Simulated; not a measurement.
# What BLYP and CCSD(T) cost for CH4OS3

CH4OS3 (SMILES OC(S)SS) has 9 atoms, and is taken here as neutral and with spin multiplicity 1. A run at the CCSD(T)/def2-TZVPP level (244 basis functions) finished in 2.3 min, on 4 threads of an Arm Neoverse V2. Every run below took under five minutes.

Neighbour distances include: S–S 2.03 Å, C–S 1.82 to 1.84 Å, C–O 1.37 Å, S–H 1.35 Å. Single points, run with an electronic-structure code. Each run used 4 threads of an Arm Neoverse V2.

| Method | Basis | Energy (hartree) | Correlation energy (hartree) | HOMO–LUMO gap (eV) | Dipole (D) | Wall time | Notes |
| --- | --- | --- | --- | --- | --- | --- | --- |
| BLYP-D4 | def2-TZVPP (244 functions) | −1310.38092 | – | 3.97 | – | 2.1 s |  |
| revPBE-D4 | def2-TZVPP (244 functions) | −1310.17719 | – | 4.03 | – | 2.2 s |  |
| B97M-V | def2-TZVPP (244 functions) | −1310.06892 | – | 4.67 | – | 9.0 s |  |
| r²SCAN-D4 | def2-TZVPP (244 functions) | −1310.26012 | – | 4.47 | 1.42 | 4.9 s | also forces |
| CAM-B3LYP-D4 | def2-TZVPP (244 functions) | −1310.38749 | – | 8.74 | – | 3.6 s |  |
| HSE06-D4 | def2-TZVPP (244 functions) | −1309.83741 | – | 5.47 | – | 3.7 s |  |
| PBE0-D4 | def2-TZVPP (244 functions) | −1309.86536 | – | 6.26 | – | 3.4 s |  |
| PBE-QIDH | def2-TZVPP (244 functions) | −1309.58119 | – | – | – | 6.0 s | 17 frozen orbitals |
| MP2 | def2-QZVPP (444 functions) | −1308.78448 | −1.02272 | – | – | 22 s | 17 frozen orbitals |
| RPA@PBE | def2-TZVPP (244 functions) | −1309.19340 | −1.54013 | – | – | 5.0 s | 17 frozen orbitals |
| CCSD(T) | def2-TZVPP (244 functions) | −1308.76411 | −1.04159 | – | – | 2.3 min | 17 frozen orbitals |

With matching settings and hardware, PBE-QIDH/def2-TZVPP took about 2.8 times as long as BLYP-D4/def2-TZVPP, RPA@PBE/def2-TZVPP about 2.3 times and CCSD(T)/def2-TZVPP about 66 times. No ratio to BLYP-D4/def2-TZVPP is drawn for r²SCAN-D4/def2-TZVPP or MP2/def2-QZVPP, since the runs differ in settings.

The CCSD(T)/def2-TZVPP run was launched with `dft run in.yaml --threads 4 --pin off --events-out ev --progress --plain --max-ram 10444MiB`.

Each time is the wall time of a single run on a shared host, where other jobs can slow it. The times of the program are those of a development build of December 2026. Unless noted, its times include a search for a lower state from other starts. The results hold for the settings shown, and need not be converged.
